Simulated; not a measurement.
# TaO2F2: results and run times by method

TaO2F2 has 5 atoms, and is taken here with a charge of −1 and with spin multiplicity 1. A run at the CCSD(T)/def2-TZVPD level (203 basis functions) took 46 s, on 4 threads of an AMD EPYC 9B45 (Zen 5), building on an earlier run.

Neighbour distances: Ta–F 1.97 Å, Ta–O 1.79 Å. Single points, run with an electronic-structure code. Settings: def2-TZVPD (203 functions); no search from other starts; core potential; started from an earlier run. Each one ran with 4 threads of an AMD EPYC 9B45 (Zen 5).

| Method | Energy (hartree) | Correlation energy (hartree) | HOMO–LUMO gap (eV) | Wall time | Notes |
| --- | --- | --- | --- | --- | --- |
| BLYP-D4 | −407.66583 | – | 4.15 | 0.85 s |  |
| PBE-D4 | −407.38854 | – | 4.24 | 0.65 s |  |
| r²SCAN-D4 | −407.56372 | – | 5.05 | 1.1 s |  |
| HF | −405.46075 | – | 11.29 | 0.50 s |  |
| HSE06-D4 | −407.29608 | – | 5.61 | 0.95 s |  |
| r²SCAN0-D4 | −407.43835 | – | 6.84 | 1.4 s |  |
| ωB97M-V | −407.50368 | – | 9.23 | 2.5 s |  |
| B2PLYP | −407.37340 | – | – | 1.6 s | 4 frozen orbitals |
| RPA@PBE | −407.34195 | −1.97582 | – | 1.7 s | 4 frozen orbitals |
| CCSD(T) | −406.85478 | −1.39403 | – | 46 s | 4 frozen orbitals |

No ratio to PBE-D4 is drawn for the higher levels, because of a start from an earlier run.

The CCSD(T) run was launched with `dft run in.yaml --threads 4 --pin off --events-out ev --progress --plain --max-ram 3916MiB`.

Each time is the wall time of a single run on a host shared with other jobs, which makes it rough. The program was a development build of December 2026, and later builds may differ in speed. Results belong to these settings; their convergence is not shown here.
